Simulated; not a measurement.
What PBE and CCSD(T) cost for Cs3H3

Cs3H3 has 6 atoms, and is taken here with a charge of +1 and with spin multiplicity 2. A run at the CCSD(T)/def2-TZVPP level (150 basis functions) finished in 2.8 min, on 4 threads of an Arm Neoverse N1, building on an earlier run. Every run below took under five minutes.

Neighbour distances: Cs–Cs 4.41 to 5.21 Å, Cs–H 2.71 to 2.98 Å, H–H 0.75 Å. No bond of normal length joins Cs3H and H2, which come within 3.59 Å. Single points, computed with an electronic-structure code. Settings: unrestricted; no search from other starts; core potential; started from an earlier run. Each run used 4 threads of an Arm Neoverse N1.

Method     Basis                       Energy (hartree)  Correlation energy (hartree)  Wall time  Notes
PBE-D4     def2-TZVP (105 functions)   −62.10263         –                             4.5 s      also forces
r²SCAN-D4  def2-TZVP (105 functions)   −62.11658         –                             11 s
HSE06-D4   def2-TZVP (105 functions)   −62.08020         –                             5.5 s
PBE0-D4    def2-TZVP (105 functions)   −62.08502         –                             5.5 s
ωB97X-V    def2-TZVP (105 functions)   −62.05111         –                             22 s
CCSD(T)    def2-TZVPP (150 functions)  −61.70254         −0.53830                      2.8 min    no frozen orbitals

No ratio to PBE-D4/def2-TZVP is drawn for the higher levels, since the runs differ in settings.

The CCSD(T)/def2-TZVPP run was launched with:
    dft run in.yaml --threads 4 --pin off --events-out ev --progress --plain --max-ram 3916MiB

Each time is the wall time of a single run on a host shared with other jobs, which makes it rough. The program was a development build of December 2026, and later builds may differ in speed. The results hold for the settings shown, and need not be converged.
